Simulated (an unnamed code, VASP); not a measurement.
BP at 2 levels of theory: results, times and hardware

The system is a crystal of composition BP. A relaxation of cell and atoms at the r²SCAN+rVV10 level (4 atoms, 8×8×8 k mesh) needed 28 s in the unnamed code, on 2 threads of an AMD EPYC 9R45 (Zen 5).

Starting cell: 4 atoms, space group Cmcm, edges of 5.410, 5.410 and 2.888 Å, angles of 90°, 90° and 148.2°, 11.14 Å³ per atom. Relaxation of cell and atoms, run with the unnamed code. Further output: fields on a grid. Settings: plane waves to 500 eV with PAW; an 8×8×8 k mesh; no spin polarisation. r²SCAN+rVV10 took 28 s on 2 threads of an AMD EPYC 9R45 (Zen 5). Result: relaxed volume 11.68 Å³/atom, no gap.

Starting cell: 4 atoms, space group Cmcm, edges of 4.860, 4.860 and 3.950 Å, angles of 90°, 90° and 141°, 14.68 Å³ per atom. Relaxation of cell and atoms, computed with VASP 6.6.1. Settings: plane waves to 600 eV with PAW (B, P); a 6×6×4 k mesh; no spin polarisation; PBE. Result: relaxed volume 13.40 Å³/atom, no gap.

A busy host probably lengthened the run of PBE.

The r²SCAN+rVV10 run was launched with:
    dft run input.yaml --threads 2 --pin off --max-ram 2211MiB --backend cpu --events-out ev --progress --plain --runs-dir out

Times are wall-clock times, each measured once on a host shared with other jobs, which makes it rough. The times of the unnamed code are those of a development build of December 2026. The results hold for the settings shown, and need not be converged.
